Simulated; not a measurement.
# The cost of calculations on C2FLiS

C2FLiS (SMILES [F][Li-][C+]=C=S) has 5 atoms, and is taken here as neutral and with spin multiplicity 1. A run at the r²SCAN-D4/def2-SVP level (69 basis functions) finished in 26 s, on 1 thread of an Arm Neoverse V1. Every run below took under a minute.

Neighbour distances: C–S 1.61 Å, C–C 1.26 Å, Li–F 1.60 Å, Li–C 2.03 Å. Single points, run with an electronic-structure code. Each one ran with 1 thread of an Arm Neoverse V1.
- r²SCAN-D4 (def2-SVP, 69 functions; no search from other starts): 26 s; energy −581.25455 hartree
- HF (STO-3G, 29 functions): 0.89 s; energy −573.17365 hartree

No cost ratio is given, since the runs differ in settings.

The r²SCAN-D4/def2-SVP run was launched with `dft run input.yaml --threads 1 --pin off --max-ram 2610MiB --events-out events.jsonl --progress --plain --runs-dir runs`.

Each time is the wall time of a single run on a host shared with other jobs, which makes it rough. The program was a development build of December 2026, and later builds may differ in speed. Unless noted, its times include a search for a lower state from other starts. Results belong to these settings; their convergence is not shown here.
